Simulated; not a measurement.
# What PBE and CCSDT(Q) cost for AuF

AuF has 2 atoms, and is taken here as neutral and with spin multiplicity 5, which need not be its ground state. A run at the CCSDT(Q)/def2-TZVPP level (87 basis functions) took 2.9 min, on one NVIDIA H100 GPU and 2 threads of an AMD EPYC 7R13 (Zen 3).

Neighbour distances: Au–F 2.02 Å. Single points, run with an electronic-structure code. Settings: def2-TZVPP (87 functions); unrestricted; core potential.

| Method | Energy (hartree) | Correlation energy (hartree) | Wall time | Hardware | Notes |
| --- | --- | --- | --- | --- | --- |
| PBE | −235.20299 | – | 14 s | 1 thread, AMD EPYC 7R13 (Zen 3) |  |
| r²SCAN | −235.26793 | – | 58 s | 1 thread, AMD EPYC 7R13 (Zen 3) |  |
| HF | −233.97204 | – | 11 s | 1 thread, AMD EPYC 7R13 (Zen 3) |  |
| B3LYP | −235.29192 | – | 15 s | 1 thread, AMD EPYC 7R13 (Zen 3) |  |
| PBE0 | −235.13980 | – | 13 s | 1 thread, AMD EPYC 7R13 (Zen 3) |  |
| ωB97M-V | −235.11791 | – | 22 s | 1 thread, AMD EPYC 7R13 (Zen 3) |  |
| B2PLYP | −234.96382 | – | 13 s | 1 thread, AMD EPYC 7R13 (Zen 3) | 5 frozen orbitals |
| RPA@PBE | −234.74729 | −0.88362 | 18 s | 1 thread, AMD EPYC 7R13 (Zen 3) | 5 frozen orbitals |
| CCSD(T) | −234.51075 | −0.53870 | 18 s | 1 × NVIDIA H100 + 2 threads, AMD EPYC 7R13 (Zen 3) | 5 frozen orbitals |
| CCSDT(Q) | −234.51736 | −0.54531 | 2.9 min | 1 × NVIDIA H100 + 2 threads, AMD EPYC 7R13 (Zen 3) | 5 frozen orbitals |

No ratio to PBE is drawn for the higher levels, because of different hardware or searches for a lower state. CCSDT(Q) lies 6.61 millihartree below CCSD(T). The T1 diagnostic reaches 0.067, so coupled cluster is less dependable here than usual.

The CCSDT(Q) run was launched with `dft run in.yaml --threads 2 --pin off --events-out ev --progress --plain --max-ram 16896MiB --backend cuda --devices 0, --max-vram 18GiB`.

Each time is the wall time of a single run on a host shared with other jobs, which makes it rough. Other jobs may have used the GPU too. The times of the program are those of a development build of December 2026. Unless noted, its times include a search for a lower state from other starts. Results belong to these settings; their convergence is not shown here.
